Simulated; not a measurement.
# What PBE and HSE06 cost for HfSi2

The system is a crystal of composition HfSi2. A run at the HSE06 level (3 atoms, 6×6×6 k mesh) took 52 s, on 2 threads of an Arm Neoverse V1. Every run below took under a minute.

Cell: 3 atoms, space group P6/mmm, edges of 4.061, 4.061 and 3.452 Å, angles of 90°, 90° and 120°, 16.44 Å³ per atom. Single points with forces, stress, populations and fields on a grid, computed with an electronic-structure code. Settings: no spin polarisation. Hardware for each run: 2 threads of an Arm Neoverse V1.

| Method | Basis | k mesh | Gap (eV) | Pressure (GPa) | Wall time | Notes |
| --- | --- | --- | --- | --- | --- | --- |
| PBE | PAW, 420 eV | 10×10×8 | none | 0.0 | 17 s | also bands on a path, DOS and Bader charges |
| r²SCAN | PAW, 500 eV | 10×10×8 | none | −2.6 | 8.9 s |  |
| HSE06 | PAW, 420 eV | 6×6×6 | none | −0.7 | 52 s |  |

No ratio to PBE is drawn for r²SCAN or HSE06, since the runs differ in settings.

The HSE06 run was launched with `dft run input.yaml --threads 2 --pin off --max-ram 2662MiB --backend cpu --events-out ev --progress --plain --runs-dir out`.

Times are wall-clock times, each measured once on a host shared with other jobs, which makes it rough. The program was a development build of December 2026, and later builds may differ in speed. Results belong to these settings; their convergence is not shown here.
